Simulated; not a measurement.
# What r²SCAN and CCSD(T) cost for MgBH2OF

MgBH2OF (SMILES B[O][Mg][F]) has 6 atoms, and is taken here as neutral and with spin multiplicity 1. A run at the CCSD(T)/def2-TZVPP level (153 basis functions) finished in 52 s, on 2 threads of an Intel Xeon at 2.5 GHz (Skylake/Cascade Lake).

Neighbour distances: Mg–F 1.71 Å, Mg–O 1.77 Å, B–O 1.30 Å, B–H 1.19 Å. Single points, run with an electronic-structure code. Each run used 2 threads of an Intel Xeon at 2.5 GHz (Skylake/Cascade Lake).

| Method | Basis | Energy (hartree) | Wall time | Notes |
| --- | --- | --- | --- | --- |
| r²SCAN-D4 | def2-SVP (70 functions) | −400.96147 | 1.9 s | no search from other starts |
| HF | STO-3G (26 functions) | −394.64058 | 0.25 s |  |

No ratio is drawn from the two times, since the runs differ in settings.

Another geometry was used too. Neighbour distances: Mg–F 1.75 Å, Mg–O 1.78 Å, B–O 1.33 Å, B–H 1.21 Å. Single point, computed with an electronic-structure code. Settings: def2-TZVPP (153 functions). CCSD(T) (4 frozen orbitals) took 52 s on 2 threads of an Intel Xeon at 2.5 GHz (Skylake/Cascade Lake). Result: energy −400.82472 hartree, correlation energy −0.82697 hartree.

The CCSD(T)/def2-TZVPP run was launched with `dft run input.yaml --threads 2 --pin off --max-ram 4350MiB --events-out events.jsonl --progress --plain --runs-dir runs`.

Times are wall-clock times, each measured once on a shared host, where other jobs can slow it. The program was a development build of December 2026, and later builds may differ in speed. Unless noted, its times include a search for a lower state from other starts. Results belong to these settings; their convergence is not shown here.
